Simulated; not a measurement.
# What r²SCAN and PBE0 cost for C4H5N3Se

C4H5N3Se (SMILES Cc1n[se]nc1C=N) has 13 atoms, and is taken here as neutral and with spin multiplicity 3, which need not be its ground state. A run at the PBE0/def2-SVPD level (221 basis functions) needed 24 s, on 4 threads of an Arm Neoverse V1. Every run below took under a minute.

Neighbour distances include: N–Se 1.81 to 1.82 Å, C–N 1.27 to 1.31 Å, C–C 1.47 to 1.50 Å, N–H 1.03 Å. Single point, run with an electronic-structure code. Settings: def2-SVPD (221 functions); unrestricted. PBE0 took 24 s on 4 threads of an Arm Neoverse V1. Result: energy −2719.93316 hartree.

Another geometry was used too. Neighbour distances include: N–Se 1.75 to 1.77 Å, C–N 1.26 to 1.32 Å, C–C 1.44 to 1.48 Å, N–H 1.02 Å. Single point, run with an electronic-structure code. Settings: def2-SVP (155 functions); unrestricted; no search from other starts. r²SCAN-D4 took 12 s on 4 threads of an Arm Neoverse V1. Result: energy −2720.37148 hartree.

The PBE0/def2-SVPD run was launched with `dft run input.yaml --threads 4 --pin off --max-ram 7830MiB --events-out events.jsonl --progress --plain --runs-dir runs`.

Times are wall-clock times, each measured once on a host shared with other jobs, which makes it rough. The times of the program are those of a development build of December 2026. Unless noted, its times include a search for a lower state from other starts. Results belong to these settings; their convergence is not shown here.
